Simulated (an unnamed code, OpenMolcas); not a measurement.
# C2H3F3: M06-L and PBE0

C2H3F3 has 8 atoms, and is taken here with a charge of −1 and with spin multiplicity 2. A run at the PBE0/def2-TZVPD level (221 basis functions) finished in 13 s in the unnamed code, on 1 thread of an Intel Xeon Platinum 8488C (Sapphire Rapids).

Neighbour distances: C–F 1.35 Å, C–C 1.50 Å, C–H 1.10 Å. Single point, computed with the unnamed code. Settings: def2-TZVPD (221 functions); unrestricted; no search from other starts. PBE0 took 13 s on 1 thread of an Intel Xeon Platinum 8488C (Sapphire Rapids). Result: energy −377.31326 hartree.

Another geometry was used too. Neighbour distances: C–F 1.34 Å, C–C 1.50 Å, C–H 1.09 Å. Single point, run with OpenMolcas 26.06. Settings: ANO-L-VDZ (51 functions); unrestricted; M06-L. Result: energy −377.44072 hartree.

The highest filled level lies above zero in at least one run, where the extra charge is then held only by the finite basis.

The PBE0/def2-TZVPD run was launched with `dft run input.yaml --threads 1 --pin off --max-ram 2610MiB --events-out events.jsonl --progress --plain --runs-dir runs`.

Times are wall-clock times, each measured once on a host shared with other jobs, which makes it rough. The unnamed code was a development build of December 2026, and later builds may differ in speed. Results belong to these settings; their convergence is not shown here.
